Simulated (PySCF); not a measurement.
# The cost of calculations on C4H5NO

C4H5NO (SMILES CC(=O)CC#N) has 11 atoms, and is taken here as neutral and with spin multiplicity 1. A TDDFT calculation at the PBE0/def2-SVPD level (163 basis functions) finished in 9.4 s in PySCF, on 1 thread of an AMD EPYC 9B45 (Zen 5).

Neighbour distances: C–O 1.20 Å, C–N 1.14 Å, C–C 1.44 to 1.53 Å, C–H 1.09 Å. TDDFT calculations with polarisability, run with PySCF 2.14.0 (with in-house routines). Settings: density fitting. Each run used 1 thread of an AMD EPYC 9B45 (Zen 5).

| Method | Basis | Lowest singlet excitation (eV) | HOMO–LUMO gap (eV) | Wall time | Notes |
| --- | --- | --- | --- | --- | --- |
| revPBE | pcSseg-0 (64 functions) | 4.28 | 4.02 | 4.5 s | 3 singlets |
| PBE0 | def2-SVPD (163 functions) | 4.49 | 6.78 | 9.4 s | 6 singlets and 2 triplets; also fields on a grid |

No cost ratio is given, since the runs differ in settings.

Each time is the wall time of a single run on a host shared with other jobs, which makes it rough. Results belong to these settings; their convergence is not shown here.
